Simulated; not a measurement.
How long does r²SCAN take for Li3CaCPO7?

The system is a periodic cell of composition Li3CaCPO7. A run at the r²SCAN level (26 atoms, 4×3×3 k mesh) finished in 1.7 min, on 1 thread of an Arm Neoverse V2. Every run below took under five minutes.

Cell: 26 atoms, space group P2_1/m, edges of 4.928, 6.953 and 8.921 Å, angles of 90°, 94.1° and 90°, 11.73 Å³ per atom. Single points with forces, stress, populations and field gradients, computed with an electronic-structure code. Settings: a 4×3×3 k mesh; no spin polarisation. Each run used 1 thread of an Arm Neoverse V2.

Method  Basis        Gap (eV)  Pressure (GPa)  Largest force (eV/Å)  Wall time
PBE     PAW, 420 eV  4.91      −0.5            0.407                 51 s
r²SCAN  PAW, 500 eV  5.48      −4.3            0.931                 1.7 min

No ratio is drawn from the two times, since the runs differ in settings.

The r²SCAN run was launched with:
    dft run input.yaml --threads 1 --pin off --max-ram 2560MiB --backend cpu --events-out ev --progress --plain --runs-dir out

Each time is the wall time of a single run on a shared host, where other jobs can slow it. The times of the program are those of a development build of December 2026. Gaps are read on the k mesh, which can miss the band edges. The results hold for the settings shown, and need not be converged.
